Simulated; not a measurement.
# Timings for CdP3: PBE and r²SCAN

The system is a crystal of composition CdP3. A relaxation of cell and atoms at the r²SCAN level (4 atoms, 4×4×4 k mesh) took 21 s, on 1 thread of an Intel Xeon 6975P-C (Granite Rapids). Every run below took under a minute.

Starting cell: 4 atoms, space group Fm-3m, edges of 4.961 Å, angles of 60°, 21.58 Å³ per atom. Relaxations of cell and atoms, computed with an electronic-structure code. Settings: a 4×4×4 k mesh; no spin polarisation.

| Method | Basis | Relaxed volume (Å³/atom) | Gap (eV) | Wall time | Hardware |
| --- | --- | --- | --- | --- | --- |
| PBE | PAW, 420 eV | 16.83 | none | 7.9 s | 1 thread, Arm Neoverse V1 |
| r²SCAN | PAW, 500 eV | 16.90 | none | 21 s | 1 thread, Intel Xeon 6975P-C (Granite Rapids) |

No cost ratio is given, since the runs differ in hardware and settings.

The r²SCAN run was launched with `dft run input.yaml --threads 1 --pin off --max-ram 2560MiB --backend cpu --events-out ev --progress --plain --runs-dir out`.

Times are wall-clock times, each measured once on a shared host, where other jobs can slow it. The program was a development build of December 2026, and later builds may differ in speed. Results belong to these settings; their convergence is not shown here.
